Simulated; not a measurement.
# CH5FOSeSi at 11 levels of theory: results, times and hardware

CH5FOSeSi (SMILES F[SiH2]OC[SeH]) has 10 atoms, and is taken here as neutral and with spin multiplicity 1. A run at the CCSD(T)/def2-TZVPP level (253 basis functions) finished in 2.6 min, on 4 threads of an Intel Xeon Platinum 8488C (Sapphire Rapids). Every run below took under five minutes.

Neighbour distances include: C–Se 1.96 Å, Si–F 1.60 Å, Si–O 1.64 Å, C–O 1.39 Å. Single points, run with an electronic-structure code. Hardware for each run: 4 threads of an Intel Xeon Platinum 8488C (Sapphire Rapids).

| Method | Basis | Energy (hartree) | Correlation energy (hartree) | HOMO–LUMO gap (eV) | Dipole (D) | Wall time | Notes |
| --- | --- | --- | --- | --- | --- | --- | --- |
| LDA | def2-TZVPP (253 functions) | −2901.28837 | – | 4.79 | – | 1.3 s |  |
| revPBE-D4 | def2-TZVPP (253 functions) | −2907.11117 | – | 4.82 | – | 2.0 s |  |
| B97M-V | def2-TZVPP (253 functions) | −2906.85339 | – | 5.36 | – | 7.0 s |  |
| r²SCAN-D4 | def2-TZVPP (253 functions) | −2907.28849 | – | 5.35 | 1.41 | 4.0 s | also forces |
| HSE06-D4 | def2-TZVPP (253 functions) | −2906.78567 | – | 6.10 | – | 3.6 s |  |
| LC-ωPBE | def2-TZVPP (253 functions) | −2906.88297 | – | 11.82 | – | 2.7 s |  |
| PBE0-D4 | def2-TZVPP (253 functions) | −2906.79949 | – | 6.87 | – | 3.4 s |  |
| PBE-QIDH | def2-TZVPP (253 functions) | −2906.36798 | – | – | – | 6.0 s | 17 frozen orbitals |
| MP2 | def2-QZVPP (480 functions) | −2905.55185 | −1.42094 | – | – | 21 s | 17 frozen orbitals |
| RPA@PBE | def2-TZVPP (253 functions) | −2905.64996 | −1.66021 | – | – | 4.1 s | 17 frozen orbitals |
| CCSD(T) | def2-TZVPP (253 functions) | −2905.18551 | −1.12203 | – | – | 2.6 min | 17 frozen orbitals |

With matching settings and hardware, PBE-QIDH/def2-TZVPP took about 4.6 times as long as LDA/def2-TZVPP, RPA@PBE/def2-TZVPP about 3.1 times and CCSD(T)/def2-TZVPP about 120 times. No ratio to LDA/def2-TZVPP is drawn for r²SCAN-D4/def2-TZVPP or MP2/def2-QZVPP, since the runs differ in settings.

Each time is the wall time of a single run on a host shared with other jobs, which makes it rough. The program was a development build of December 2026, and later builds may differ in speed. Unless noted, its times include a search for a lower state from other starts. Results belong to these settings; their convergence is not shown here.
